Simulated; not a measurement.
# The cost of calculations on C2H8AlFS

C2H8AlFS has 13 atoms, and is taken here as neutral and with spin multiplicity 1. A run at the CCSD(T)/def2-TZVPP level (289 basis functions) took 2.9 min, on 8 threads of an Arm Neoverse V1.

Neighbour distances include: Al–S 2.33 Å, Al–F 1.97 Å, Al–C 1.94 to 1.95 Å, S–H 1.34 Å. Single points, computed with an electronic-structure code. Hardware for each run: 8 threads of an Arm Neoverse V1.

| Method | Basis | Energy (hartree) | Correlation energy (hartree) | HOMO–LUMO gap (eV) | Wall time | Notes |
| --- | --- | --- | --- | --- | --- | --- |
| BLYP-D4 | def2-TZVPP (289 functions) | −821.62808 | – | – | 1.7 s |  |
| PBE-D4 | def2-TZVPP (289 functions) | −821.15867 | – | – | 1.7 s |  |
| B97M-V | def2-TZVPP (289 functions) | −821.47742 | – | – | 7.5 s |  |
| r²SCAN-D4 | def2-TZVPP (289 functions) | −821.53155 | – | – | 3.6 s |  |
| HF | STO-3G (41 functions) | −809.76202 | – | – | 0.10 s |  |
| B3LYP-D4 | def2-TZVPP (289 functions) | −821.73688 | – | – | 2.3 s |  |
| PBE0-D4 | def2-TZVPP (289 functions) | −821.22958 | – | 8.16 | 2.7 s |  |
| ωB97M-V | def2-TZVPP (289 functions) | −821.55102 | – | – | 7.0 s |  |
| B2PLYP | def2-TZVPP (289 functions) | −821.29340 | – | – | 4.4 s | 13 frozen orbitals |
| MP2 | def2-QZVPP (551 functions) | −820.44525 | −0.97503 | – | 20 s | 13 frozen orbitals |
| RPA@PBE | def2-TZVPP (289 functions) | −820.88407 | −1.49902 | – | 4.4 s | 13 frozen orbitals |
| CCSD(T) | def2-TZVPP (289 functions) | −820.43540 | −0.99203 | – | 2.9 min | 13 frozen orbitals |

At the same numerical settings on the same kind of machine, B2PLYP/def2-TZVPP took about 2.6 times as long as PBE-D4/def2-TZVPP, RPA@PBE/def2-TZVPP about 2.6 times and CCSD(T)/def2-TZVPP about 100 times. No ratio to PBE-D4/def2-TZVPP is drawn for MP2/def2-QZVPP, since the runs differ in settings.

The CCSD(T)/def2-TZVPP run was launched with `dft run in.yaml --threads 8 --pin off --events-out ev --progress --plain --max-ram 19148MiB`.

Times are wall-clock times, each measured once on a shared host, where other jobs can slow it. The program was a development build of December 2026, and later builds may differ in speed. Unless noted, its times include a search for a lower state from other starts. The results hold for the settings shown, and need not be converged.
